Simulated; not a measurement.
# The cost of calculations on Mo11

The system is a slab of composition Mo11. A run at the r²SCAN level (11 atoms, 8×12×1 k mesh) finished in 17 s, on 4 threads of an AMD EPYC 9R45 (Zen 5). Every run below took under five minutes.

Starting cell: 11 atoms, edges of 2.694, 4.400 and 27.702 Å, angles of 90°. Relaxation of the atoms, computed with an electronic-structure code. Further output: fields on a grid. Settings: plane waves to 420 eV with PAW; a 13×8×1 k mesh; no spin polarisation. LDA took 2.6 min on 2 threads of an Intel Xeon 6975P-C (Granite Rapids). Result: no gap.

Another structure of this composition: 11 atoms, edges of 4.456, 2.729 and 28.864 Å, angles of 90°. Single point with forces, computed with an electronic-structure code. Settings: plane waves to 500 eV with PAW; an 8×12×1 k mesh; no spin polarisation. r²SCAN took 17 s on 4 threads of an AMD EPYC 9R45 (Zen 5). Result: no gap, largest force 1.821 eV/Å.

The forces show that the atoms are well away from equilibrium.

The r²SCAN run was launched with `dft run input.yaml --threads 4 --pin off --max-ram 10240MiB --backend cpu --events-out ev --progress --plain --runs-dir out`.

Times are wall-clock times, each measured once on a shared host, where other jobs can slow it. The times of the program are those of a development build of December 2026. Results belong to these settings; their convergence is not shown here.
